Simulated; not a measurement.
What PBE and HSE06 cost for C10H20

C10H20 has 30 atoms, and is taken here with a charge of +1 and with spin multiplicity 2. A run at the HSE06-D4/def2-TZVP level (430 basis functions) finished in 80 s, on 4 threads of an Arm Neoverse V1, building on an earlier run. Every run below took under five minutes.

Neighbour distances: C–C 1.34 to 1.54 Å, C–H 1.10 to 1.11 Å. Single points, computed with an electronic-structure code. Settings: def2-TZVP (430 functions); unrestricted; no search from other starts. Each run used 4 threads of an Arm Neoverse V1.

Method    Energy (hartree)  Wall time  Notes
PBE-D4    −392.36432        23 s       started from an earlier run
HSE06-D4  −392.39270        80 s       started from an earlier run
PBE0-D4   −392.41706        2.0 min

No ratio to PBE-D4 is drawn for HSE06-D4 or PBE0-D4, because of different settings or a start from an earlier run.

The HSE06-D4 run was launched with:
    dft run in.yaml --threads 4 --pin off --events-out ev --progress --plain --max-ram 6963MiB

Each time is the wall time of a single run on a shared host, where other jobs can slow it. The times of the program are those of a development build of December 2026. Results belong to these settings; their convergence is not shown here.
